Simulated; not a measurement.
# C4H9Cl3OTi at 3 levels of theory: results, times and hardware

C4H9Cl3OTi has 18 atoms, and is taken here as neutral and with spin multiplicity 3, which need not be its ground state. A run at the PBE0-D4/def2-TZVP level (365 basis functions) finished in 16 s, on one NVIDIA H100 GPU and 2 threads of an AMD EPYC 7R13 (Zen 3).

Neighbour distances include: Ti–Cl 2.20 Å, Ti–O 1.73 Å, C–O 1.45 Å, C–C 1.53 Å. Single points, computed with an electronic-structure code. Settings: def2-TZVP (365 functions); unrestricted; no search from other starts. Hardware for each run: one NVIDIA H100 GPU and 2 threads of an AMD EPYC 7R13 (Zen 3).
- PBE-D4 (started from an earlier run): 9.5 s; energy −2462.35581 hartree
- r²SCAN-D4 (started from an earlier run): 15 s; energy −2463.17368 hartree
- PBE0-D4: 16 s; energy −2462.48925 hartree

No ratio to PBE-D4 is drawn for r²SCAN-D4 or PBE0-D4, because of different settings or a start from an earlier run.

The PBE0-D4 run was launched with `dft run in.yaml --threads 2 --pin off --events-out ev --progress --plain --max-ram 32768MiB --backend cuda --devices 0, --max-vram 18GiB`.

Each time is the wall time of a single run on a shared host, where other jobs can slow it. Other jobs may have used the GPU too. The times of the program are those of a development build of December 2026. Results belong to these settings; their convergence is not shown here.
